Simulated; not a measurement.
SiSbNO: results and run times by method

SiSbNO (SMILES O=[Si]=[N+]=[Sb-]) has 4 atoms, and is taken here as neutral and with spin multiplicity 3, which need not be its ground state. A run at the CCSD(T)/def2-TZVPP level (154 basis functions) took 3.8 min, on 1 thread of an Intel Xeon at 2.5 GHz (Skylake/Cascade Lake). Every run below took under five minutes.

Neighbour distances: Sb–N 2.03 Å, Si–O 1.50 Å, Si–N 1.59 Å. Single points, computed with an electronic-structure code. Settings: unrestricted. Each run used 1 thread of an Intel Xeon at 2.5 GHz (Skylake/Cascade Lake).

Method     Basis                    Energy (hartree)  Wall time  Notes
r²SCAN-D4  def2-SVP (72 functions)  −659.48005        6.0 s      no search from other starts; core potential
HF         STO-3G (46 functions)    −6664.39983       13 s

No cost ratio is given, since the runs differ in settings.

Another geometry was used too. Neighbour distances: Sb–N 2.02 Å, Si–O 1.53 Å, Si–N 1.56 Å. Single point, computed with an electronic-structure code. Settings: def2-TZVPP (154 functions); unrestricted; core potential. CCSD(T) (11 frozen orbitals) took 3.8 min on 1 thread of an Intel Xeon at 2.5 GHz (Skylake/Cascade Lake). Result: energy −658.42248 hartree, correlation energy −0.86773 hartree.

The CCSD(T)/def2-TZVPP run was launched with:
    dft run input.yaml --threads 1 --pin off --max-ram 2610MiB --events-out events.jsonl --progress --plain --runs-dir runs

Times are wall-clock times, each measured once on a host shared with other jobs, which makes it rough. The program was a development build of December 2026, and later builds may differ in speed. Unless noted, its times include a search for a lower state from other starts. Results belong to these settings; their convergence is not shown here.
